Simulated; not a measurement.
# The cost of calculations on CH2ClFSi

CH2ClFSi has 6 atoms, and is taken here with a charge of +1 and with spin multiplicity 2. A run at the CCSD(T)/def2-SVP level (74 basis functions) finished in 6.0 s, on 1 thread of an Intel Xeon 6975P-C (Granite Rapids). Every run below took under ten seconds.

Neighbour distances: C–Cl 1.72 Å, Si–F 1.59 Å, Si–C 2.04 Å, C–H 1.10 Å. Single points, run with an electronic-structure code. Settings: unrestricted. Each run used 1 thread of an Intel Xeon 6975P-C (Granite Rapids).

| Method | Basis | Energy (hartree) | Correlation energy (hartree) | Wall time | Notes |
| --- | --- | --- | --- | --- | --- |
| MP2 | def2-TZVPP (174 functions) | −887.37413 | −0.67744 | 5.7 s | 12 frozen orbitals |
| CCSD(T) | def2-SVP (74 functions) | −886.82202 | −0.57058 | 6.0 s | 12 frozen orbitals |

No ratio is drawn from the two times, since the runs differ in settings.

Another geometry was used too. Neighbour distances: C–Cl 1.75 Å, Si–F 1.58 Å, Si–C 1.99 Å, C–H 1.09 Å. Single point, computed with an electronic-structure code. Settings: def2-SVP (74 functions); unrestricted; no search from other starts. r²SCAN-D4 took 1.7 s on 1 thread of an Intel Xeon 6975P-C (Granite Rapids). Result: energy −888.05548 hartree.

The CCSD(T)/def2-SVP run was launched with `dft run input.yaml --threads 1 --pin off --max-ram 2610MiB --events-out events.jsonl --progress --plain --runs-dir runs`.

Each time is the wall time of a single run on a host shared with other jobs, which makes it rough. The program was a development build of December 2026, and later builds may differ in speed. Unless noted, its times include a search for a lower state from other starts. The results hold for the settings shown, and need not be converged.
